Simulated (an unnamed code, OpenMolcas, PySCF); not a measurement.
# The cost of calculations on GeHF3

GeHF3 (SMILES [F][GeH]([F])[F]) has 5 atoms, and is taken here as neutral and with spin multiplicity 1. A run at the CCSD(T)/def2-QZVPP level (290 basis functions) finished in 4.0 s in the unnamed code, on one NVIDIA H100 GPU and 2 threads of an AMD EPYC 7R13 (Zen 3).

Neighbour distances: Ge–F 1.71 Å, Ge–H 1.52 Å. The geometry need not be a minimum. Single points, computed with the unnamed code.

| Method | Basis | Energy (hartree) | Correlation energy (hartree) | HOMO–LUMO gap (eV) | Wall time | Hardware | Notes |
| --- | --- | --- | --- | --- | --- | --- | --- |
| LDA | def2-TZVPP (155 functions) | −2372.32468 | – | – | 0.25 s | 8 threads, Intel Xeon 6975P-C (Granite Rapids) |  |
| PBE-D4 | def2-TZVPP (155 functions) | −2376.79058 | – | – | 0.30 s | 8 threads, Intel Xeon 6975P-C (Granite Rapids) |  |
| B97M-V | def2-TZVPP (155 functions) | −2376.89210 | – | – | 0.80 s | 8 threads, Intel Xeon 6975P-C (Granite Rapids) |  |
| r²SCAN-D4 | def2-TZVPP (155 functions) | −2377.25993 | – | – | 0.55 s | 8 threads, Intel Xeon 6975P-C (Granite Rapids) |  |
| B3LYP-D4 | def2-TZVPP (155 functions) | −2377.43673 | – | – | 0.40 s | 8 threads, Intel Xeon 6975P-C (Granite Rapids) |  |
| PBE0-D4 | def2-TZVPP (155 functions) | −2376.84086 | – | 10.89 | 0.40 s | 8 threads, Intel Xeon 6975P-C (Granite Rapids) |  |
| ωB97M-V | def2-TZVPP (155 functions) | −2377.20240 | – | – | 0.95 s | 8 threads, Intel Xeon 6975P-C (Granite Rapids) |  |
| PBE-QIDH | def2-TZVPP (155 functions) | −2376.48385 | – | – | 0.75 s | 8 threads, Intel Xeon 6975P-C (Granite Rapids) | 12 frozen orbitals |
| MP2 | def2-QZVPP (290 functions) | −2375.91836 | −1.33344 | – | 2.0 s | 8 threads, Intel Xeon 6975P-C (Granite Rapids) | 12 frozen orbitals |
| RPA@PBE | def2-TZVPP (155 functions) | −2375.93730 | −1.48419 | – | 0.60 s | 8 threads, Intel Xeon 6975P-C (Granite Rapids) | 12 frozen orbitals |
| CCSD(T) | def2-TZVPP (155 functions) | −2375.55248 | −1.02515 | – | 4.1 s | 8 threads, Intel Xeon 6975P-C (Granite Rapids) | 12 frozen orbitals |
| CCSD(T) | def2-QZVPP (290 functions) | −2375.93106 | −1.34614 | – | 4.0 s | 1 × NVIDIA H100 + 2 threads, AMD EPYC 7R13 (Zen 3) | 12 frozen orbitals |

No ratio to PBE-D4/def2-TZVPP is drawn for the higher levels, because of different hardware or settings or a very short run. MP2/def2-QZVPP gives 99 % of the correlation energy of CCSD(T)/def2-QZVPP.

Neighbour distances: Ge–F 1.71 Å, Ge–H 1.52 Å. Single points, run with PySCF 2.14.0. Settings: aug-cc-pVDZ (114 functions).

| Method | Energy (hartree) | Correlation energy (hartree) | HOMO–LUMO gap (eV) | Dipole (D) | Notes |
| --- | --- | --- | --- | --- | --- |
| PBE | −2376.65117 | – | 7.77 | 2.38 |  |
| r²SCAN | −2377.11897 | – | 8.69 | 2.45 |  |
| PBE0 | −2376.70468 | – | 10.56 | 2.52 |  |
| B2PLYP | −2376.65551 | – | – | – | 12 frozen orbitals |
| CCSD(T) | −2375.16138 | −0.76890 | – | – | 12 frozen orbitals |

The geometry is the same as just above. Single points, run with OpenMolcas 26.06. Settings: aug-cc-pVDZ (114 functions). Each one ran with 1 thread of an AMD EPYC 7R43 (Zen 3).

| Method | Energy (hartree) | Correlation energy (hartree) | HOMO–LUMO gap (eV) | Dipole (D) | Notes |
| --- | --- | --- | --- | --- | --- |
| PBE | −2376.65117 | – | 7.77 | 2.38 | also forces |
| r²SCAN | −2377.11887 | – | 8.69 | 2.45 | also forces |
| HF | −2374.39248 | – | 16.75 | 2.76 | also forces |
| B3LYP | −2377.29362 | – | 9.92 | 2.52 | also forces |
| B2PLYP | −2376.65550 | – | – | – | 12 frozen orbitals |
| MP2 | −2375.13418 | −0.74170 | – | – | 12 frozen orbitals |
| CCSD(T) | −2375.16138 | −0.76890 | – | – | 12 frozen orbitals; Cholesky decomposition |

The CCSD(T)/def2-QZVPP run was launched with `dft run in.yaml --threads 2 --pin off --events-out ev --progress --plain --max-ram 22528MiB --backend cuda --devices 0, --max-vram 18GiB`.

Each time is the wall time of a single run on a shared host, where other jobs can slow it. Other jobs may have used the GPU too. The unnamed code was a development build of December 2026, and later builds may differ in speed. Unless noted, its times include a search for a lower state from other starts. The results hold for the settings shown, and need not be converged.
